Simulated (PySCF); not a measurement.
What OLYP and PBE0 cost for C6H7O2P

C6H7O2P (SMILES C#CP(C=C)C(=O)OC) has 16 atoms, and is taken here as neutral and with spin multiplicity 1. An NMR calculation at the PBE0/pcSseg-1 level (195 basis functions) needed 51 s in PySCF, on 1 thread of an Arm Neoverse N1. Every run below took under a minute.

Neighbour distances: C–P 1.76 to 1.85 Å, C–O 1.20 to 1.42 Å, C–C 1.20 to 1.32 Å, C–H 1.05 to 1.09 Å. NMR calculations with field gradients, run with PySCF 2.14.0 (with in-house routines). Settings: density fitting. Each run used 1 thread of an Arm Neoverse N1.

Method  Basis                     Mean C shielding (ppm)  Mean H shielding (ppm)  HOMO–LUMO gap (eV)  Wall time  Notes
OLYP    6-31G* (144 functions)    92.4                    27.86                   4.50                42 s       also a triplet excitation
PBE0    pcSseg-1 (195 functions)  70.2                    26.86                   6.58                51 s
ωB97X   6-31G (99 functions)      95.7                    28.08                   11.01               28 s

No ratio to OLYP/6-31G* is drawn for PBE0/pcSseg-1 or ωB97X/6-31G, since the runs differ in settings.

Times are wall-clock times, each measured once on a shared host, where other jobs can slow it. The results hold for the settings shown, and need not be converged.
